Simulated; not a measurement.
# How long does r²SCAN take for Cu5Ge2?

The system is a crystal of composition Cu5Ge2. A run at the r²SCAN level (7 atoms, 9×9×10 k mesh) finished in 6.4 min, on 2 threads of an Intel Xeon at 2.5 GHz (Skylake/Cascade Lake).

Cell: 7 atoms, space group R3m, edges of 4.114, 4.114 and 7.000 Å, angles of 72.9°, 72.9° and 60°, 13.78 Å³ per atom. Single points with forces, stress, Bader charges and fields on a grid, run with an electronic-structure code. Settings: plane waves to 500 eV with PAW; a 9×9×10 k mesh; no spin polarisation. Hardware for each run: 2 threads of an Intel Xeon at 2.5 GHz (Skylake/Cascade Lake).
- PBE: 4.7 min; no gap, pressure 1.1 GPa, largest force 0.068 eV/Å
- r²SCAN: 6.4 min; no gap, pressure −3.9 GPa, largest force 0.112 eV/Å

No ratio is drawn from the two times, since the runs differ in settings.

The r²SCAN run was launched with `dft run input.yaml --threads 2 --pin off --max-ram 4096MiB --backend cpu --events-out ev --progress --plain --runs-dir out`.

Times are wall-clock times, each measured once on a shared host, where other jobs can slow it. The program was a development build of December 2026, and later builds may differ in speed. The results hold for the settings shown, and need not be converged.
